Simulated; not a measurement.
# Timings for MgZr7O15: PBE, r²SCAN and more

The system is a periodic cell of composition MgZr7O15. A relaxation of cell and atoms at the r²SCAN level (23 atoms, 2×4×4 k mesh) finished in 6.9 min, on 8 threads of an Intel Xeon Platinum 8259CL (Cascade Lake). Every run below took under ten minutes.

Starting cell: 23 atoms, space group P1, edges of 10.124, 5.062 and 5.203 Å, angles of 90°, 11.59 Å³ per atom. Relaxations of cell and atoms, computed with an electronic-structure code. Settings: a 2×4×4 k mesh; no spin polarisation.
- PBE (plane waves to 420 eV with PAW (an earlier set)): 1.8 min on 8 threads of an Intel Xeon 6975P-C (Granite Rapids); relaxed volume 11.92 Å³/atom, gap 3.65 eV
- PBEsol (plane waves to 420 eV with PAW (an earlier set)): 92 s on 8 threads of an Intel Xeon 6975P-C (Granite Rapids); relaxed volume 11.50 Å³/atom, gap 3.62 eV
- r²SCAN (plane waves to 500 eV with PAW (an earlier set)): 6.9 min on 8 threads of an Intel Xeon Platinum 8259CL (Cascade Lake); relaxed volume 12.38 Å³/atom, gap 4.24 eV

No ratio to PBE is drawn for r²SCAN, since the runs differ in hardware and settings.

The r²SCAN run was launched with `dft run input.yaml --threads 8 --pin off --max-ram 24576MiB --backend cpu --events-out ev --progress --plain --runs-dir out`.

Each time is the wall time of a single run on a host shared with other jobs, which makes it rough. The program was a development build of December 2026, and later builds may differ in speed. Gaps are read on the k mesh, which can miss the band edges. Results belong to these settings; their convergence is not shown here.
